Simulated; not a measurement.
# What PBEsol and HSE06 cost for Mg5Zn3O8

The system is a periodic cell of composition Mg5Zn3O8. A run at the HSE06 level (96 atoms, 1×1×1 shifted k mesh) finished in 55 s, on one NVIDIA H100 GPU and 4 threads of an AMD EPYC 7R13 (Zen 3). Every run below took under a minute.

Cell: 96 atoms, space group P1, edges of 9.796, 11.305 and 10.266 Å, angles of 90°, 11.84 Å³ per atom. Single point with forces, populations, fields on a grid and analysis of states, run with an electronic-structure code. Settings: plane waves to 420 eV with PAW; a 1×1×1 shifted k mesh; no spin polarisation; symmetry off. HSE06 took 55 s on one NVIDIA H100 GPU and 4 threads of an AMD EPYC 7R13 (Zen 3). Result: gap 4.77 eV, largest force 0.161 eV/Å.

Starting cell: 96 atoms, space group P1, edges of 9.824, 11.343 and 10.194 Å, angles of 90°, 11.83 Å³ per atom. Relaxation of the atoms and part of the cell, computed with an electronic-structure code. Further output: populations. Settings: plane waves to 420 eV with PAW; a 1×1×1 shifted k mesh; no spin polarisation; symmetry off. PBEsol took 13 s on one NVIDIA H100 GPU and 4 threads of an AMD EPYC 7R13 (Zen 3). Result: relaxed volume 11.84 Å³/atom, gap 2.99 eV.

The HSE06 run was launched with `dft run in.yaml --threads 4 --pin off --max-ram 38950MiB --runs-dir r --events-out ev --progress --plain --backend cuda --devices 0, --max-vram 37GiB`.

Each time is the wall time of a single run on a shared host, where other jobs can slow it. Other jobs may have used the GPU too. The program was a development build of December 2026, and later builds may differ in speed. Gaps are read on the k mesh, which can miss the band edges. Results belong to these settings; their convergence is not shown here.
